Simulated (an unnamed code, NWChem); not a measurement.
The cost of calculations on C3H4N

C3H4N (SMILES C[CH]C#N) has 8 atoms, and is taken here as neutral and with spin multiplicity 2. A run at the CCSD(T)/def2-QZVPP level (348 basis functions) needed 18 s in the unnamed code, on one NVIDIA H100 GPU and 2 threads of an AMD EPYC 7R13 (Zen 3).

Neighbour distances: C–N 1.16 Å, C–C 1.38 to 1.48 Å, C–H 1.08 to 1.10 Å. Single points, run with the unnamed code. Settings: unrestricted.

Method        Basis                       Energy (hartree)  Correlation energy (hartree)  Dipole (D)  Wall time  Hardware                                            Notes
LDA           def2-TZVPP (180 functions)  −169.93171        –                             –           1.5 s      2 threads, AMD EPYC 7R13 (Zen 3)
BLYP-D4       def2-TZVPP (180 functions)  −171.42967        –                             –           3.1 s      2 threads, AMD EPYC 7R13 (Zen 3)
B97M-V        def2-TZVPP (180 functions)  −171.47466        –                             –           9.0 s      2 threads, AMD EPYC 7R13 (Zen 3)
r²SCAN-D4     def2-TZVPP (180 functions)  −171.38078        –                             4.11        6.0 s      2 threads, AMD EPYC 7R13 (Zen 3)                    also forces
CAM-B3LYP-D4  def2-TZVPP (180 functions)  −171.39166        –                             –           3.3 s      2 threads, AMD EPYC 7R13 (Zen 3)
HSE06-D4      def2-TZVPP (180 functions)  −171.26345        –                             –           3.8 s      2 threads, AMD EPYC 7R13 (Zen 3)
PBE0-D4       def2-TZVPP (180 functions)  −171.27338        –                             –           3.4 s      2 threads, AMD EPYC 7R13 (Zen 3)
PBE-QIDH      def2-TZVPP (180 functions)  −171.23740        –                             –           5.0 s      2 threads, AMD EPYC 7R13 (Zen 3)                    4 frozen orbitals
RPA@PBE       def2-TZVPP (180 functions)  −171.42521        −1.06059                      –           4.0 s      2 threads, AMD EPYC 7R13 (Zen 3)                    4 frozen orbitals
CCSD(T)       def2-TZVPP (180 functions)  −171.11196        −0.70120                      –           3.1 s      1 × NVIDIA H100 + 2 threads, AMD EPYC 7R13 (Zen 3)  4 frozen orbitals
CCSD(T)       def2-QZVPP (348 functions)  −171.15693        −0.73901                      –           18 s       1 × NVIDIA H100 + 2 threads, AMD EPYC 7R13 (Zen 3)  4 frozen orbitals

No ratio to LDA/def2-TZVPP is drawn for the higher levels, because of different hardware or settings or searches for a lower state. ⟨S²⟩ of the unrestricted determinant reaches 0.92, against 0.75 for a pure spin state.

Another geometry was used too. Neighbour distances: C–N 1.16 Å, C–C 1.36 to 1.48 Å, C–H 1.08 to 1.09 Å. Single points with forces, computed with NWChem 7.3.0. Settings: unrestricted.

Method  Basis                      Energy (hartree)  Correlation energy (hartree)  Dipole (D)  Hardware                                              Notes
TPSSh   def2-TZVP (148 functions)  −171.48965        –                             4.01        1 thread, Intel Xeon 6975P-C (Granite Rapids)
MP2     pcseg-1 (76 functions)     −170.81704        −0.51880                      –           1 thread, Intel Xeon Platinum 8559C (Emerald Rapids)  4 frozen orbitals

⟨S²⟩ of the unrestricted determinant reaches 0.91, against 0.75 for a pure spin state.

The CCSD(T)/def2-QZVPP run was launched with:
    dft run in.yaml --threads 2 --pin off --events-out ev --progress --plain --max-ram 31744MiB --backend cuda --devices 0, --max-vram 18GiB

Times are wall-clock times, each measured once on a host shared with other jobs, which makes it rough. Other jobs may have used the GPU too. The unnamed code was a development build of December 2026, and later builds may differ in speed. Unless noted, its times include a search for a lower state from other starts. The results hold for the settings shown, and need not be converged.
